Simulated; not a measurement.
# How long does r²SCAN take for InTe3?

The system is a crystal of composition InTe3. A run at the r²SCAN level (4 atoms, 8×8×8 k mesh) finished in 15 s, on 1 thread of an Arm Neoverse V2. Every run below took under a minute.

Cell: 4 atoms, space group Im-3m, edges of 5.494 Å, angles of 109.5°, 31.91 Å³ per atom. Single points with forces and stress, run with an electronic-structure code. Settings: an 8×8×8 k mesh; no spin polarisation. Hardware for each run: 1 thread of an Arm Neoverse V2.

| Method | Basis | Gap (eV) | Pressure (GPa) | Wall time | Notes |
| --- | --- | --- | --- | --- | --- |
| PBE | PAW, 420 eV | none | 0.0 | 40 s | also bands on a path, DOS, Bader charges and populations |
| r²SCAN | PAW, 500 eV | none | −0.9 | 15 s |  |

No cost ratio is given, since the runs differ in settings.

The r²SCAN run was launched with `dft run input.yaml --threads 1 --pin off --max-ram 2560MiB --backend cpu --events-out ev --progress --plain --runs-dir out`.

Each time is the wall time of a single run on a shared host, where other jobs can slow it. The program was a development build of December 2026, and later builds may differ in speed. Results belong to these settings; their convergence is not shown here.
